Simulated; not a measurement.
# Ba3CdO4: results and run times by method

The system is a crystal of composition Ba3CdO4. A run at the r²SCAN level (8 atoms, 6×6×6 k mesh) finished in 12 s, on 2 threads of an Arm Neoverse V2.

Cell: 8 atoms, space group Pm-3m, edges of 5.383 Å, angles of 90°, 19.50 Å³ per atom. Single points with forces, stress and bands on a path, run with an electronic-structure code. Settings: a 6×6×6 k mesh; no spin polarisation. Each run used 2 threads of an Arm Neoverse V2.
- PBE (plane waves to 420 eV with PAW): 5.8 s; no gap, pressure 1.7 GPa
- r²SCAN (plane waves to 500 eV with PAW): 12 s; no gap, pressure 0.0 GPa

No cost ratio is given, since the runs differ in settings.

The r²SCAN run was launched with `dft run input.yaml --threads 2 --pin off --max-ram 3686MiB --backend cpu --events-out ev --progress --plain --runs-dir out`.

Times are wall-clock times, each measured once on a shared host, where other jobs can slow it. The program was a development build of December 2026, and later builds may differ in speed. The results hold for the settings shown, and need not be converged.
